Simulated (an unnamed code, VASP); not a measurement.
# Timings for PdSO4: r²SCAN

The system is a crystal of composition PdSO4. A relaxation of cell and atoms at the r²SCAN+rVV10 level (12 atoms, 6×6×4 k mesh) needed 6.4 min in the unnamed code, on 4 threads of an Arm Neoverse V2.

Starting cell: 12 atoms, space group C2/c, edges of 4.845, 4.845 and 7.608 Å, angles of 98.2°, 98.2° and 81.7°, 14.46 Å³ per atom. Relaxation of cell and atoms, run with the unnamed code. Settings: plane waves to 500 eV with PAW; a 6×6×4 k mesh; no spin polarisation. r²SCAN+rVV10 took 6.4 min on 4 threads of an Arm Neoverse V2. Result: relaxed volume 12.78 Å³/atom, gap 1.45 eV.

The cell is the same as at the start above. Single point with forces and stress, computed with VASP 6.6.1. Settings: plane waves to 600 eV with PAW (O, Pd, S); a 6×6×4 k mesh; no spin polarisation; PBEsol with 1 MPI rank on an Intel Xeon. Result: gap 1.13 eV, pressure −0.7 GPa, largest force 0.103 eV/Å.

The r²SCAN+rVV10 run was launched with `dft run input.yaml --threads 4 --pin off --max-ram 4608MiB --backend cpu --events-out ev --progress --plain --runs-dir out`.

Times are wall-clock times, each measured once on a shared host, where other jobs can slow it. The unnamed code was a development build of December 2026, and later builds may differ in speed. Gaps are read on the k mesh, which can miss the band edges. Results belong to these settings; their convergence is not shown here.
